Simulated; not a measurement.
# What r²SCAN and CCSD(T) cost for CH7AlBN

CH7AlBN (SMILES CB[NH2+][AlH]) has 11 atoms, and is taken here with a charge of +1 and with spin multiplicity 2. A run at the CCSD(T)/def2-SVP level (95 basis functions) finished in 12 s, on 2 threads of an Arm Neoverse V1. Every run below took under a minute.

Neighbour distances include: Al–N 2.04 Å, B–N 1.50 Å, B–C 1.54 Å, Al–H 1.59 Å. Single points, run with an electronic-structure code. Settings: unrestricted. Each one ran with 2 threads of an Arm Neoverse V1.
- PBE0 (def2-TZVPD, 217 functions; also forces): 9.0 s; energy −363.88752 hartree
- MP2 (def2-TZVPP, 233 functions; 8 frozen orbitals): 6.6 s; energy −363.38588 hartree, correlation energy −0.53925 hartree
- CCSD(T) (def2-SVP, 95 functions; 8 frozen orbitals): 12 s; energy −363.12970 hartree, correlation energy −0.50267 hartree

No ratio to PBE0/def2-TZVPD is drawn for MP2/def2-TZVPP or CCSD(T)/def2-SVP, since the runs differ in settings.

Another geometry was used too. Neighbour distances include: Al–N 2.02 Å, B–N 1.49 Å, B–C 1.55 Å, Al–H 1.55 Å. Single point, run with an electronic-structure code. Settings: def2-SVP (95 functions); unrestricted; no search from other starts. r²SCAN-D4 took 3.6 s on 2 threads of an Arm Neoverse V1. Result: energy −363.82551 hartree.

The CCSD(T)/def2-SVP run was launched with `dft run input.yaml --threads 2 --pin off --max-ram 4350MiB --events-out events.jsonl --progress --plain --runs-dir runs`.

Each time is the wall time of a single run on a host shared with other jobs, which makes it rough. The times of the program are those of a development build of December 2026. Unless noted, its times include a search for a lower state from other starts. The results hold for the settings shown, and need not be converged.
